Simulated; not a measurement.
# Ta4N3: results and run times by method

The system is a crystal of composition Ta4N3. A relaxation of the atoms at the r²SCAN level (7 atoms, 12×12×12 k mesh) finished in 72 s, on 2 threads of a virtual AMD Turin (Zen 5).

Starting cell: 7 atoms, space group I4/mmm, edges of 5.319 Å, angles of 131.1°, 131.1° and 71.7°, 11.96 Å³ per atom. Relaxations of the atoms, run with an electronic-structure code. Settings: a 12×12×12 k mesh; no spin polarisation.

| Method | Basis | Gap (eV) | Wall time | Hardware |
| --- | --- | --- | --- | --- |
| PBE | PAW, 420 eV | none | 59 s | 2 threads, Intel Xeon at 2.7 GHz |
| PBEsol | PAW, 420 eV | none | 60 s | 2 threads, Arm Neoverse V2 |
| r²SCAN | PAW, 500 eV | none | 72 s | 2 threads, virtual AMD Turin (Zen 5) |

No ratio to PBE is drawn for r²SCAN, since the runs differ in hardware and settings.

The r²SCAN run was launched with `dft run input.yaml --threads 2 --pin off --max-ram 5120MiB --backend cpu --events-out ev --progress --plain --runs-dir out`.

Each time is the wall time of a single run on a host shared with other jobs, which makes it rough. The times of the program are those of a development build of December 2026. Results belong to these settings; their convergence is not shown here.
